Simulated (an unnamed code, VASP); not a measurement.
# Ta2N: results and run times by method

The system is a crystal of composition Ta2N. A relaxation of cell and atoms at the r²SCAN level (3 atoms, 18×18×18 k mesh) finished in 4.3 min in the unnamed code, on 1 thread of an Arm Neoverse V1.

Starting cell: 3 atoms, space group R-3m, edges of 5.439 Å, angles of 31.9°, 13.32 Å³ per atom. Relaxation of cell and atoms, run with the unnamed code. Further output: fields on a grid. Settings: plane waves to 500 eV with PAW; an 18×18×18 k mesh; no spin polarisation. r²SCAN took 4.3 min on 1 thread of an Arm Neoverse V1. Result: relaxed volume 13.32 Å³/atom, no gap.

Another cell: 3 atoms, space group R-3m, edges of 5.439 Å, angles of 32.2°, 13.51 Å³ per atom. Single point with forces and stress, computed with VASP 6.6.1. Settings: plane waves to 520 eV with PAW (N, Ta_pv); an 18×18×18 k mesh; no spin polarisation. PBE result: no gap, pressure 0.4 GPa, largest force 0.047 eV/Å.

The r²SCAN run was launched with `dft run input.yaml --threads 1 --pin off --max-ram 2560MiB --backend cpu --events-out ev --progress --plain --runs-dir out`.

Each time is the wall time of a single run on a shared host, where other jobs can slow it. The times of the unnamed code are those of a development build of December 2026. Results belong to these settings; their convergence is not shown here.
